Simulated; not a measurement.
What LDA and CCSD(T) cost for CH7BSSi

CH7BSSi (SMILES BC[SiH2]S) has 11 atoms, and is taken here as neutral and with spin multiplicity 1. A run at the CCSD(T)/def2-TZVPP level (244 basis functions) needed 8.1 min, on 2 threads of an Arm Neoverse V1. Every run below took under ten minutes.

Neighbour distances include: Si–S 2.14 Å, Si–C 1.89 Å, B–C 1.54 Å, S–H 1.34 Å. Single points, computed with an electronic-structure code. Each run used 2 threads of an Arm Neoverse V1.

Method     Basis                       Energy (hartree)  Correlation energy (hartree)  HOMO–LUMO gap (eV)  Dipole (D)  Wall time  Notes
LDA        def2-TZVPP (244 functions)  −751.66775        –                             3.59                –           1.9 s
revPBE-D4  def2-TZVPP (244 functions)  −754.77977        –                             3.83                –           3.3 s
B97M-V     def2-TZVPP (244 functions)  −754.75007        –                             4.39                –           16 s
r²SCAN-D4  def2-TZVPP (244 functions)  −754.81385        –                             4.37                1.17        7.5 s      also forces
BHLYP-D4   def2-TZVPP (244 functions)  −754.88337        –                             7.95                –           5.5 s
HSE06-D4   def2-TZVPP (244 functions)  −754.54698        –                             5.11                –           5.5 s
PBE0-D4    def2-TZVPP (244 functions)  −754.56650        –                             5.89                –           4.7 s
B2PLYP     def2-TZVPP (244 functions)  −754.59278        –                             –                   –           8.5 s      12 frozen orbitals
MP2        def2-QZVPP (464 functions)  −753.80917        −0.62490                      –                   –           33 s       12 frozen orbitals
RPA@PBE    def2-TZVPP (244 functions)  −754.16770        −1.05555                      –                   –           7.5 s      12 frozen orbitals
CCSD(T)    def2-TZVPP (244 functions)  −753.82941        −0.66869                      –                   –           8.1 min    12 frozen orbitals

At the same numerical settings on the same kind of machine, B2PLYP/def2-TZVPP took about 4.4 times as long as LDA/def2-TZVPP, RPA@PBE/def2-TZVPP about 3.9 times and CCSD(T)/def2-TZVPP about 250 times. No ratio to LDA/def2-TZVPP is drawn for r²SCAN-D4/def2-TZVPP or MP2/def2-QZVPP, since the runs differ in settings.

The CCSD(T)/def2-TZVPP run was launched with:
    dft run in.yaml --threads 2 --pin off --events-out ev --progress --plain --max-ram 4352MiB

Times are wall-clock times, each measured once on a shared host, where other jobs can slow it. The program was a development build of December 2026, and later builds may differ in speed. Unless noted, its times include a search for a lower state from other starts. Results belong to these settings; their convergence is not shown here.
